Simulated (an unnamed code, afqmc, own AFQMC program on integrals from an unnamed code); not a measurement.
C2H6Sn at 8 levels of theory: results, times and hardware

C2H6Sn has 9 atoms, and is taken here as neutral and with spin multiplicity 3, which need not be its ground state. A run at the CCSD(T)/def2-QZVPP level (376 basis functions) finished in 32 s in the unnamed code, on one NVIDIA H100 GPU and 1 thread of an AMD EPYC 7R13 (Zen 3).

Neighbour distances: Sn–C 2.14 to 2.18 Å, Sn–H 1.74 Å, C–H 1.10 Å. Single points, run with the unnamed code. Settings: unrestricted; core potential.

Method   Basis                       Energy (hartree)  Correlation energy (hartree)  Wall time  Hardware                                           Notes
PBE      def2-TZVP (148 functions)   −293.91694        –                             3.9 s      1 thread, AMD EPYC 7R13 (Zen 3)
r²SCAN   def2-TZVP (148 functions)   −294.07367        –                             8.5 s      1 thread, AMD EPYC 7R13 (Zen 3)
B3LYP    def2-TZVP (148 functions)   −294.12181        –                             4.9 s      1 thread, AMD EPYC 7R13 (Zen 3)
PBE0     def2-TZVP (148 functions)   −293.94439        –                             5.0 s      1 thread, AMD EPYC 7R13 (Zen 3)
ωB97M-V  def2-TZVP (148 functions)   −293.93228        –                             19 s       1 thread, AMD EPYC 7R13 (Zen 3)
B2PLYP   def2-TZVP (148 functions)   −293.67331        –                             8.0 s      1 thread, AMD EPYC 7R13 (Zen 3)                    11 frozen orbitals
CCSD(T)  def2-TZVPP (196 functions)  −293.00433        −0.47637                      4.9 s      1 × NVIDIA H100 + 1 thread, AMD EPYC 7R13 (Zen 3)  11 frozen orbitals
CCSD(T)  def2-QZVPP (376 functions)  −293.03370        −0.50022                      32 s       1 × NVIDIA H100 + 1 thread, AMD EPYC 7R13 (Zen 3)  11 frozen orbitals

No ratio to PBE/def2-TZVP is drawn for the higher levels, because of different hardware or settings or searches for a lower state.

The geometry is the same as above. Single point, computed with afqmc (an in-house AFQMC program). Settings: def2-TZVP (148 functions); unrestricted; 18 correlated electrons; integrals made beforehand; AFQMC/CISD (phaseless, with the CISD trial state; statistical error 0.32 millihartree) on one NVIDIA H100 GPU and 2 threads of an AMD EPYC 7R13 (Zen 3). Result: energy −292.98953 hartree.

Neighbour distances at the start: Sn–C 2.09 to 2.14 Å, Sn–H 1.78 Å, C–H 1.06 to 1.17 Å. Geometry optimisation, run with the unnamed code. Settings: def2-SVP (84 functions); unrestricted; core potential. PBE0 took 22 s on one NVIDIA H100 GPU and 1 thread of an AMD EPYC 7R13 (Zen 3). Result: energy −293.84697 hartree, dipole 0.67 D.

The CCSD(T)/def2-QZVPP run was launched with:
    dft run in.yaml --threads 1 --pin off --events-out ev --progress --plain --max-ram 16896MiB --backend cuda --devices 0, --max-vram 18GiB

Each time is the wall time of a single run on a shared host, where other jobs can slow it. Other jobs may have used the GPU too. The unnamed code was a development build of December 2026, and later builds may differ in speed. Unless noted, its times include a search for a lower state from other starts. The results hold for the settings shown, and need not be converged.
